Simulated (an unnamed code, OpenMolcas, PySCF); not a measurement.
# RuO4 at 18 levels of theory: results, times and hardware

RuO4 has 5 atoms, and is taken here as neutral and with spin multiplicity 1. A run at the CCSD(T)/def2-TZVPP level (180 basis functions) needed 65 s in the unnamed code, on 2 threads of an Intel Xeon 6975P-C (Granite Rapids), building on an earlier run.

Neighbour distances: Ru–O 1.69 Å. Single points, computed with the unnamed code. Settings: no search from other starts; core potential; started from an earlier run. Hardware for each run: 2 threads of an Intel Xeon 6975P-C (Granite Rapids).

| Method | Basis | Energy (hartree) | Correlation energy (hartree) | HOMO–LUMO gap (eV) | Wall time | Notes |
| --- | --- | --- | --- | --- | --- | --- |
| BLYP-D4 | def2-TZVP (164 functions) | −395.92339 | – | 3.11 | 1.2 s |  |
| PBE-D4 | def2-TZVP (164 functions) | −395.69403 | – | 3.15 | 1.9 s |  |
| B97M-V | def2-TZVP (164 functions) | −395.80733 | – | 3.40 | 4.2 s |  |
| r²SCAN-D4 | def2-TZVP (164 functions) | −395.83218 | – | 3.35 | 2.5 s |  |
| HF | def2-TZVP (164 functions) | −393.32779 | – | 11.61 | 1.1 s |  |
| HSE06-D4 | def2-TZVP (164 functions) | −395.51570 | – | 4.32 | 1.7 s |  |
| r²SCANh-D4 | def2-TZVP (164 functions) | −395.74807 | – | 4.10 | 2.7 s |  |
| ωB97M-V | def2-TZVP (164 functions) | −395.65000 | – | 9.38 | 6.0 s |  |
| B2PLYP | def2-TZVP (164 functions) | −395.64170 | – | – | 3.2 s | 4 frozen orbitals |
| MP2 | def2-TZVP (164 functions) | −395.23297 | −1.90517 | – | 8.0 s | 4 frozen orbitals |
| RPA@PBE | def2-TZVP (164 functions) | −395.58577 | −2.34487 | – | 3.1 s | 4 frozen orbitals |
| CCSD(T) | def2-TZVPP (180 functions) | −395.20279 | −1.85842 | – | 65 s | 4 frozen orbitals |

No ratio to PBE-D4/def2-TZVP is drawn for the higher levels, because of different settings or a start from an earlier run.

Another geometry was used too. Neighbour distances: Ru–O 1.66 Å. Single points, computed with OpenMolcas 26.06. Settings: def2-SVP (87 functions); core potential. Hardware for each run: 1 thread of an Intel Xeon Platinum 8259CL (Cascade Lake).

| Method | Energy (hartree) | Correlation energy (hartree) | HOMO–LUMO gap (eV) | Notes |
| --- | --- | --- | --- | --- |
| PBE | −395.28822 | – | 3.44 | also forces |
| r²SCAN | −395.42369 | – | 3.65 | also forces |
| HF | −392.91329 | – | 11.95 | also forces |
| PBE0 | −395.12384 | – | 5.43 | also forces |
| B2PLYP | −395.12843 | – | – | 4 frozen orbitals |
| MP2 | −394.49439 | −1.58110 | – | 4 frozen orbitals |

Neighbour distances: Ru–O 1.66 Å. Single points, computed with PySCF 2.14.0. Settings: density fitting; core potential. Each run used 2 threads of an Intel Xeon at 2.5 GHz (Skylake/Cascade Lake).

| Method | Basis | Energy (hartree) | Correlation energy (hartree) | HOMO–LUMO gap (eV) | Notes |
| --- | --- | --- | --- | --- | --- |
| PBE-D4 | def2-TZVPP (180 functions) | −395.69996 | – | 3.48 |  |
| r²SCAN-D4 | def2-TZVPP (180 functions) | −395.84258 | – | 3.71 |  |
| B3LYP-D4 | def2-TZVPP (180 functions) | −395.91578 | – | 5.05 |  |
| PBE-QIDH | def2-TZVPP (180 functions) | −395.46172 | – | – | 4 frozen orbitals |
| MP2 | def2-QZVPP (316 functions) | −395.47864 | −2.09298 | – | 4 frozen orbitals |
| CCSD(T) | def2-SVP (87 functions) | −394.34543 | −1.43237 | – | 4 frozen orbitals |

Neighbour distances at the start: Ru–O 1.68 to 1.71 Å. Geometry optimisation, computed with the unnamed code. Settings: def2-TZVP (164 functions); core potential. PBE0-D4 took 5.5 s on one NVIDIA H100 GPU and 2 threads of an AMD EPYC 7R13 (Zen 3). Result: energy −395.53094 hartree.

The CCSD(T)/def2-TZVPP run was launched with `dft run in.yaml --threads 2 --pin off --events-out ev --progress --plain --max-ram 4352MiB`.

Each time is the wall time of a single run on a shared host, where other jobs can slow it. Other jobs may have used the GPU too. The unnamed code was a development build of December 2026, and later builds may differ in speed. Unless noted, its times include a search for a lower state from other starts. Results belong to these settings; their convergence is not shown here.
